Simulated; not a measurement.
# Timings for Ca4O3: PBE, CCSD(T) and more

Ca4O3 has 7 atoms, and is taken here as neutral and with spin multiplicity 1. A run at the CCSD(T)/def2-SVP level (138 basis functions) finished in 44 s, on 4 threads of an Arm Neoverse V2, building on an earlier run. Every run below took under a minute.

Neighbour distances: Ca–Ca 3.10 to 4.19 Å, Ca–O 1.98 to 2.30 Å. Single points, run with an electronic-structure code. Settings: no search from other starts; started from an earlier run. Hardware for each run: 4 threads of an Arm Neoverse V2.

| Method | Basis | Energy (hartree) | Correlation energy (hartree) | HOMO–LUMO gap (eV) | Dipole (D) | Wall time | Notes |
| --- | --- | --- | --- | --- | --- | --- | --- |
| LDA | def2-TZVP (237 functions) | −2927.51801 | – | 0.76 | – | 2.4 s |  |
| PBE-D4 | def2-TZVP (237 functions) | −2935.32560 | – | 0.70 | 5.87 | 5.5 s | also forces |
| B97M-V | def2-TZVP (237 functions) | −2935.66683 | – | 0.75 | – | 18 s |  |
| r²SCAN-D4 | def2-TZVP (237 functions) | −2936.17760 | – | 0.95 | – | 8.5 s |  |
| CAM-B3LYP-D4 | def2-TZVP (237 functions) | −2936.47030 | – | 2.69 | – | 8.5 s |  |
| PBE0-D4 | def2-TZVP (237 functions) | −2935.46786 | – | 1.55 | – | 9.5 s |  |
| MP2 | def2-TZVP (237 functions) | −2933.54548 | −1.59331 | – | – | 8.5 s | 23 frozen orbitals |
| CCSD(T) | def2-SVP (138 functions) | −2932.51211 | −1.15868 | – | – | 44 s | 23 frozen orbitals |

No ratio to PBE-D4/def2-TZVP is drawn for the higher levels, since the runs differ in settings.

The CCSD(T)/def2-SVP run was launched with `dft run in.yaml --threads 4 --pin off --events-out ev --progress --plain --max-ram 4787MiB`.

Each time is the wall time of a single run on a host shared with other jobs, which makes it rough. The times of the program are those of a development build of December 2026. Results belong to these settings; their convergence is not shown here.
